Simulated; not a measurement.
# What PBE and CCSDT(Q) cost for GaH2S

GaH2S has 4 atoms, and is taken here with a charge of +1 and with spin multiplicity 5, which need not be its ground state. A run at the CCSDT(Q)/cc-pVDZ level (55 basis functions) needed 21 s, on 1 thread of an Arm Neoverse V1. Every run below took under five minutes.

Neighbour distances: Ga–S 2.24 Å, Ga–H 1.82 Å. Single points, computed with an electronic-structure code. Settings: cc-pVDZ (55 functions). Hardware for each run: 1 thread of an Arm Neoverse V1.

| Method | Energy (hartree) | Correlation energy (hartree) | Wall time | Notes |
| --- | --- | --- | --- | --- |
| BLYP | −2323.76554 | – | 3.5 s | unrestricted |
| PBE | −2323.22875 | – | 3.5 s | unrestricted |
| r²SCAN | −2323.65732 | – | 6.0 s | unrestricted; also forces |
| HF | −2321.44970 | – | 2.3 s | unrestricted |
| B3LYP | −2323.76118 | – | 3.1 s | unrestricted |
| PBE0 | −2323.29951 | – | 3.8 s | unrestricted; also forces |
| r²SCANh | −2323.64503 | – | 6.5 s | unrestricted |
| B2PLYP | −2323.13396 | – | 4.0 s | 19 frozen orbitals; unrestricted |
| MP2 | −2321.61096 | −0.17958 | 9.5 s | 14 frozen orbitals; restricted open-shell; also forces |
| RPA@PBE | −2321.72183 | −0.30481 | 6.0 s | 19 frozen orbitals; unrestricted |
| CCSD(T) | −2321.62877 | −0.17907 | 9.5 s | 19 frozen orbitals; unrestricted; also forces |
| CCSDT | −2321.63002 | −0.18031 | 76 s | 19 frozen orbitals; unrestricted; also forces |
| CCSDT(Q) | −2321.63043 | −0.18072 | 21 s | 19 frozen orbitals; unrestricted |

No ratio to PBE is drawn for the higher levels, because of different settings or searches for a lower state. CCSDT(Q) lies 1.66 millihartree below CCSD(T).

The CCSDT(Q) run was launched with `dft run in.yaml --threads 1 --pin off --events-out ev --progress --plain --max-ram 2393MiB`.

Each time is the wall time of a single run on a shared host, where other jobs can slow it. The times of the program are those of a development build of December 2026. Unless noted, its times include a search for a lower state from other starts. The results hold for the settings shown, and need not be converged.
